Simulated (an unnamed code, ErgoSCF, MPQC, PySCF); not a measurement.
# Timings for PH3S: BLYP, CCSD(T) and more

PH3S (SMILES PS) has 5 atoms, and is taken here as neutral and with spin multiplicity 1. A run at the CCSD(T)/def2-QZVPP level (230 basis functions) finished in 47 s in the unnamed code, on 2 threads of an Arm Neoverse V1. Every run below took under a minute.

Neighbour distances: P–S 2.12 Å, S–H 1.34 Å, P–H 1.42 Å. Single points, computed with the unnamed code. Each one ran with 2 threads of an Arm Neoverse V1.

| Method | Basis | Energy (hartree) | Correlation energy (hartree) | HOMO–LUMO gap (eV) | Dipole (D) | Wall time | Notes |
| --- | --- | --- | --- | --- | --- | --- | --- |
| BLYP-D4 | def2-TZVPP (126 functions) | −741.37309 | – | 4.86 | – | 0.85 s |  |
| revPBE-D4 | def2-TZVPP (126 functions) | −741.24955 | – | 4.94 | – | 0.80 s |  |
| B97M-V | def2-TZVPP (126 functions) | −741.18539 | – | 5.56 | – | 4.4 s |  |
| r²SCAN-D4 | def2-TZVPP (126 functions) | −741.31944 | – | 5.45 | 0.49 | 2.2 s | also forces |
| HSE06-D4 | def2-TZVPP (126 functions) | −741.09219 | – | 6.29 | – | 1.2 s |  |
| PBE0-D4 | def2-TZVPP (126 functions) | −741.10701 | – | 7.07 | – | 1.1 s |  |
| r²SCAN0-D4 | def2-TZVPP (126 functions) | −741.31066 | – | 7.41 | – | 2.3 s |  |
| B2PLYP | def2-TZVPP (126 functions) | −741.11918 | – | – | – | 1.9 s | 10 frozen orbitals |
| RPA@PBE | def2-TZVPP (126 functions) | −740.62563 | −0.61074 | – | – | 1.6 s | 10 frozen orbitals |
| CCSD(T) | def2-TZVPP (126 functions) | −740.43916 | −0.39465 | – | – | 4.2 s | 10 frozen orbitals |
| CCSD(T) | def2-QZVPP (230 functions) | −740.48759 | −0.42147 | – | – | 47 s | 10 frozen orbitals |

At the same numerical settings on the same kind of machine, B2PLYP/def2-TZVPP took about 0.42 times as long as B97M-V/def2-TZVPP, RPA@PBE/def2-TZVPP about 0.35 times and CCSD(T)/def2-TZVPP about as long. A ratio under one can come from fewer iterations or a quieter host. No ratio to B97M-V/def2-TZVPP is drawn for CCSD(T)/def2-QZVPP, since the runs differ in settings.

Another geometry was used too. Neighbour distances: P–S 2.29 Å, S–H 1.39 Å, P–H 1.46 Å. Single point, computed with PySCF 2.14.0. Settings: 6-31G (32 functions); density fitting with def2-universal-jkfit. G₀W₀@PBEsol result: HOMO–LUMO gap 10.27 eV.

The GW gap is that between quasiparticle levels.

Another geometry was used too. Neighbour distances: P–S 2.09 Å, S–H 1.33 Å, P–H 1.40 Å. Single points, computed with MPQC 2.3.1. Settings: started from an earlier run.

| Method | Basis | Energy (hartree) | Correlation energy (hartree) | HOMO–LUMO gap (eV) | Hardware | Notes |
| --- | --- | --- | --- | --- | --- | --- |
| BP86 | 6-31G* (42 functions) | −741.37440 | – | 5.00 | 1 thread, Arm Neoverse V1 | also forces |
| B3LYP | 6-31G* (42 functions) | −741.33447 | – | 6.69 | 1 thread, Arm Neoverse V1 | also forces |
| MP2 | pcseg-2 (110 functions) | −740.36352 | −0.32204 | – | 1 thread, AMD EPYC 9R14 (Zen 4) | 10 frozen orbitals |

No ratio to BP86/6-31G* is drawn for B3LYP/6-31G* or MP2/pcseg-2, since the runs differ in hardware or settings.

The geometry is the same as just above. Single points, run with ErgoSCF 3.8. Settings: 6-31G* (42 functions). Each run used 1 thread of an Arm Neoverse V1.

| Method | Energy (hartree) | Dipole (D) |
| --- | --- | --- |
| BP86 | −741.37472 | 0.65 |
| B3LYP | −741.33447 | 0.72 |

With matching settings and hardware, B3LYP took about as long as BP86.

The CCSD(T)/def2-QZVPP run was launched with `dft run in.yaml --threads 2 --pin off --events-out ev --progress --plain --max-ram 4352MiB`.

Times are wall-clock times, each measured once on a shared host, where other jobs can slow it. The unnamed code was a development build of December 2026, and later builds may differ in speed. Unless noted, its times include a search for a lower state from other starts. The results hold for the settings shown, and need not be converged.
